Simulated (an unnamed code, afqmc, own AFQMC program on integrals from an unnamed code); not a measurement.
# NH3 at 12 levels of theory: results, times and hardware

NH3 has 4 atoms, and is taken here with a charge of −1 and with spin multiplicity 2. A run at the CCSD(T)/def2-QZVPPD level (162 basis functions) needed 9.5 s in the unnamed code, on one NVIDIA H100 GPU and 1 thread of an AMD EPYC 7R13 (Zen 3).

Neighbour distances: N–H 1.02 Å. Single points, run with the unnamed code.

| Method | Basis | Energy (hartree) | Correlation energy (hartree) | Wall time | Hardware | Notes |
| --- | --- | --- | --- | --- | --- | --- |
| PBE | aug-cc-pVDZ (50 functions) | −56.47422 | – | 2.7 s | 1 thread, Intel Xeon at 2.8 GHz | unrestricted |
| r²SCAN | aug-cc-pVDZ (50 functions) | −56.50807 | – | 4.4 s | 1 thread, Intel Xeon at 2.8 GHz | unrestricted |
| HF | aug-cc-pVDZ (50 functions) | −56.16949 | – | 0.36 s | 1 thread, Intel Xeon at 2.8 GHz | unrestricted |
| B3LYP | aug-cc-pVDZ (50 functions) | −56.54946 | – | 3.0 s | 1 thread, Intel Xeon at 2.8 GHz | unrestricted |
| PBE0 | aug-cc-pVDZ (50 functions) | −56.47738 | – | 2.9 s | 1 thread, Intel Xeon at 2.8 GHz | unrestricted |
| ωB97M-V | aug-cc-pVDZ (50 functions) | −56.50260 | – | 3.0 s | 1 thread, Intel Xeon at 2.8 GHz | unrestricted |
| B2PLYP | aug-cc-pVDZ (50 functions) | −56.48308 | – | 1.2 s | 1 thread, Intel Xeon at 2.8 GHz | 1 frozen orbital; unrestricted |
| RPA@PBE | aug-cc-pVDZ (50 functions) | −56.50501 | −0.34392 | 4.5 s | 1 thread, Intel Xeon at 2.8 GHz | 1 frozen orbital; unrestricted |
| SC-NEVPT2(5,7) | 6-31G* (21 functions) | −56.15980 | – | 4.4 s | 1 thread, Intel Xeon at 2.8 GHz | frozen core; restricted open-shell |
| CCSD(T) | aug-cc-pVDZ (50 functions) | −56.39831 | −0.22882 | 3.1 s | 1 thread, Intel Xeon at 2.8 GHz | 1 frozen orbital; unrestricted |
| CCSD(T) | def2-QZVPPD (162 functions) | −56.43905 | −0.28540 | 9.5 s | 1 × NVIDIA H100 + 1 thread, AMD EPYC 7R13 (Zen 3) | 1 frozen orbital; unrestricted |
| CCSDT(Q) | aug-cc-pVDZ (50 functions) | −56.39915 | −0.22965 | 41 s | 1 thread, Intel Xeon at 2.8 GHz | 1 frozen orbital; unrestricted |

No ratio to PBE/aug-cc-pVDZ is drawn for the higher levels, because of different hardware or settings or searches for a lower state. The highest filled level lies above zero in at least one run, where the extra charge is then held only by the finite basis. CCSDT(Q)/aug-cc-pVDZ lies 0.84 millihartree below CCSD(T)/aug-cc-pVDZ.

The geometry is the same as above. Single points, computed with afqmc (an in-house AFQMC program). Settings: unrestricted; 9 correlated electrons; integrals made beforehand.

| Method | Basis | Energy (hartree) | Hardware | Notes |
| --- | --- | --- | --- | --- |
| AFQMC/HF | 6-31++G** (36 functions) | −56.37415 | 1 thread, Arm Neoverse V1 | phaseless, with the HF trial state; statistical error 2.12 millihartree |
| AFQMC/HF | aug-cc-pVDZ (50 functions) | −56.39939 | 1 × NVIDIA H100 + 2 threads, AMD EPYC 7R13 (Zen 3) | phaseless, with the HF trial state; statistical error 0.90 millihartree |

The CCSD(T)/def2-QZVPPD run was launched with `dft run in.yaml --threads 1 --pin off --events-out ev --progress --plain --max-ram 16896MiB --backend cuda --devices 0, --max-vram 18GiB`.

Each time is the wall time of a single run on a shared host, where other jobs can slow it. Other jobs may have used the GPU too. The times of the unnamed code are those of a development build of December 2026. Unless noted, its times include a search for a lower state from other starts. The results hold for the settings shown, and need not be converged.
